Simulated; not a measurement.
# Timings for CH4KNSi: HF and r²SCAN

CH4KNSi (SMILES C=N[SiH2][K]) has 8 atoms, and is taken here as neutral and with spin multiplicity 1. A run at the r²SCAN-D4/def2-SVP level (90 basis functions) finished in 0.87 s, on 2 threads of an AMD EPYC 9R45 (Zen 5). Every run below took under ten seconds.

Neighbour distances include: K–Si 3.07 Å, Si–N 1.73 Å, C–N 1.25 Å, Si–H 1.48 to 1.49 Å. Single points, computed with an electronic-structure code. Each one ran with 2 threads of an AMD EPYC 9R45 (Zen 5).

| Method | Basis | Energy (hartree) | Wall time | Notes |
| --- | --- | --- | --- | --- |
| r²SCAN-D4 | def2-SVP (90 functions) | −984.28881 | 0.87 s | no search from other starts |
| HF | STO-3G (36 functions) | −972.11310 | 0.12 s |  |

No ratio is drawn from the two times, since the runs differ in settings.

The r²SCAN-D4/def2-SVP run was launched with `dft run input.yaml --threads 2 --pin off --max-ram 4350MiB --events-out events.jsonl --progress --plain --runs-dir runs`.

Each time is the wall time of a single run on a shared host, where other jobs can slow it. The times of the program are those of a development build of December 2026. Unless noted, its times include a search for a lower state from other starts. Results belong to these settings; their convergence is not shown here.
